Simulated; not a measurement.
# What HF and r²SCAN cost for CH3Cl2In

CH3Cl2In has 7 atoms, and is taken here as neutral and with spin multiplicity 1. A run at the r²SCAN-D4/def2-SVP level (91 basis functions) finished in 6.3 s, on 1 thread of an AMD EPYC (Zen 3).

Neighbour distances: In–Cl 2.68 to 2.69 Å, C–Cl 1.82 to 1.83 Å, C–H 1.12 Å. No bond of normal length joins CHCl2In, H and H, which come within 0.80 Å. Single points, computed with an electronic-structure code. Hardware for each run: 1 thread of an AMD EPYC (Zen 3).

| Method | Basis | Energy (hartree) | HOMO–LUMO gap (eV) | Wall time | Notes |
| --- | --- | --- | --- | --- | --- |
| r²SCAN-D4 | def2-SVP (91 functions) | −1150.02468 | 1.99 | 6.3 s | no search from other starts; core potential |
| HF | STO-3G (53 functions) | −6631.02866 | – | 1.8 s |  |

No cost ratio is given, since the runs differ in settings.

The r²SCAN-D4/def2-SVP run was launched with `dft run input.yaml --threads 1 --pin off --max-ram 2610MiB --events-out events.jsonl --progress --plain --runs-dir runs`.

Each time is the wall time of a single run on a shared host, where other jobs can slow it. The times of the program are those of a development build of December 2026. Unless noted, its times include a search for a lower state from other starts. The results hold for the settings shown, and need not be converged.
